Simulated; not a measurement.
# Timings for C3H4N: PBE, CCSD(T) and more

C3H4N has 8 atoms, and is taken here with a charge of +1 and with spin multiplicity 1. A run at the CCSD(T)/def2-TZVPP level (180 basis functions) finished in 33 s, on 2 threads of an Arm Neoverse V2. Every run below took under a minute.

Neighbour distances: C–N 1.30 to 1.32 Å, C–C 1.29 to 1.89 Å, N–H 1.02 Å, C–H 1.08 to 1.12 Å. Single points, computed with an electronic-structure code. Settings: def2-TZVPP (180 functions). Each run used 2 threads of an Arm Neoverse V2.

| Method | Energy (hartree) | Correlation energy (hartree) | HOMO–LUMO gap (eV) | Wall time | Notes |
| --- | --- | --- | --- | --- | --- |
| PBE-D4 | −170.85069 | – | – | 1.3 s |  |
| r²SCAN-D4 | −170.95486 | – | – | 2.6 s |  |
| B3LYP-D4 | −171.06380 | – | – | 1.9 s |  |
| PBE0-D4 | −170.84840 | – | 5.80 | 1.8 s |  |
| ωB97M-V | −170.97997 | – | – | 5.5 s |  |
| CCSD(T) | −170.68630 | −0.71816 | – | 33 s | 4 frozen orbitals |

At the same numerical settings on the same kind of machine, r²SCAN-D4 took about 2.0 times as long as PBE-D4, ωB97M-V about 4.2 times and CCSD(T) about 25 times.

The CCSD(T) run was launched with `dft run in.yaml --threads 2 --pin off --events-out ev --progress --plain --max-ram 4352MiB`.

Each time is the wall time of a single run on a host shared with other jobs, which makes it rough. The program was a development build of December 2026, and later builds may differ in speed. Unless noted, its times include a search for a lower state from other starts. The results hold for the settings shown, and need not be converged.
